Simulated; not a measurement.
# Hf7H2O16: results and run times by method

The system is a supercell of composition Hf7H2O16 with a charge of −1 per cell. A run at the HSE06 level (25 atoms, 1×1×1 shifted k mesh) finished in 46 s, on one NVIDIA H100 GPU and 2 threads of an AMD EPYC 7R13 (Zen 3), building on an earlier run. Every run below took under a minute.

Cell: 25 atoms, edges of 7.471, 6.784 and 7.336 Å, angles of 63.8°, 65.7° and 61.7°, 11.36 Å³ per atom. Single points with forces, computed with an electronic-structure code. Settings: a 1×1×1 shifted k mesh; spin-polarised; total moment held. Each run used one NVIDIA H100 GPU and 2 threads of an AMD EPYC 7R13 (Zen 3).

| Method | Basis | Gap (eV) | Largest force (eV/Å) | Net moment (μB) | Wall time | Notes |
| --- | --- | --- | --- | --- | --- | --- |
| PBE | PAW (an earlier set), 550 eV | 0.40 | 0.032 | 1.00 | 11 s |  |
| r²SCAN | PAW (an earlier set), 500 eV | 0.66 | 0.536 | 1.00 | 9.6 s |  |
| HSE06 | PAW (an earlier set), 420 eV | 1.69 | 1.043 | 1.00 | 46 s | started from an earlier run; also populations, field gradients and analysis of states |

No ratio to PBE is drawn for r²SCAN or HSE06, since the runs differ in settings. At one k point in this cell, the results of HSE06 may be off.

Each time is the wall time of a single run on a shared host, where other jobs can slow it. Other jobs may have used the GPU too. The times of the program are those of a development build of December 2026. With spin, its times can include a search for a lower state. Gaps lie between the cell's highest filled and lowest empty level on the k mesh. The 1×1×1 mesh is coarse, and a denser one would cost more. The results hold for the settings shown, and need not be converged.
